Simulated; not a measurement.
# CCl2SiSn at 2 levels of theory: results, times and hardware

CCl2SiSn has 5 atoms, and is taken here with a charge of +1 and with spin multiplicity 2. A run at the r²SCAN-D4/def2-SVP level (94 basis functions) finished in 2.8 s, on 2 threads of an Intel Xeon Platinum 8375C (Ice Lake). Every run below took under ten seconds.

Neighbour distances include: Sn–Cl 2.53 Å, Sn–C 2.19 Å, Si–Cl 1.97 Å, C–Cl 1.85 Å. Single points, computed with an electronic-structure code. Settings: unrestricted. Each one ran with 2 threads of an Intel Xeon Platinum 8375C (Ice Lake).

| Method | Basis | Energy (hartree) | Wall time | Notes |
| --- | --- | --- | --- | --- |
| r²SCAN-D4 | def2-SVP (94 functions) | −1461.54053 | 2.8 s | no search from other starts; core potential |
| HF | STO-3G (59 functions) | −7195.23049 | 3.9 s |  |

No ratio is drawn from the two times, since the runs differ in settings. ⟨S²⟩ of the unrestricted determinant reaches 1.22, against 0.75 for a pure spin state.

The r²SCAN-D4/def2-SVP run was launched with `dft run input.yaml --threads 2 --pin off --max-ram 4350MiB --events-out events.jsonl --progress --plain --runs-dir runs`.

Times are wall-clock times, each measured once on a host shared with other jobs, which makes it rough. The program was a development build of December 2026, and later builds may differ in speed. Unless noted, its times include a search for a lower state from other starts. Results belong to these settings; their convergence is not shown here.
